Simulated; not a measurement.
# The cost of calculations on Sr33O32

The system is a supercell of composition Sr33O32 with a charge of −1 per cell. A run at the HSE06 level (65 atoms, 1×1×1 shifted k mesh) took 51 s, on one NVIDIA GB300 GPU and 8 threads of an Arm Neoverse V2. Every run below took under a minute.

Cell: 65 atoms, edges of 10.245 Å, angles of 90°, 16.55 Å³ per atom. Single point with forces, populations and analysis of states, computed with an electronic-structure code. Settings: plane waves to 420 eV with PAW; a 1×1×1 shifted k mesh; spin-polarised; symmetry off. HSE06 took 51 s on one NVIDIA GB300 GPU and 8 threads of an Arm Neoverse V2. Result: gap 0.36 eV, largest force 0.148 eV/Å, net moment 1.00 μB.

At one k point in this cell, the results of HSE06 may be off.

Starting cell: 65 atoms, edges of 10.245 Å, angles of 90°, 16.55 Å³ per atom. Its atoms' positions may differ from those above. Relaxation of the atoms, computed with an electronic-structure code. Further output: populations. Settings: plane waves to 420 eV with PAW; a 1×1×1 shifted k mesh; spin-polarised; symmetry off. PBEsol took 13 s on one NVIDIA GB300 GPU and 8 threads of an Arm Neoverse V2. Result: gap 0.11 eV, net moment 1.00 μB.

The HSE06 run was launched with `dft run in.yaml --threads 8 --pin off --max-ram 118750MiB --runs-dir r --events-out ev --progress --plain --backend cuda --devices 0,`.

Times are wall-clock times, each measured once on a shared host, where other jobs can slow it. Other jobs may have used the GPU too. The program was a development build of December 2026, and later builds may differ in speed. With spin, its times can include a search for a lower state. Gaps lie between the cell's highest filled and lowest empty level on the k mesh. Some runs may not have reached the lowest state. Results belong to these settings; their convergence is not shown here.
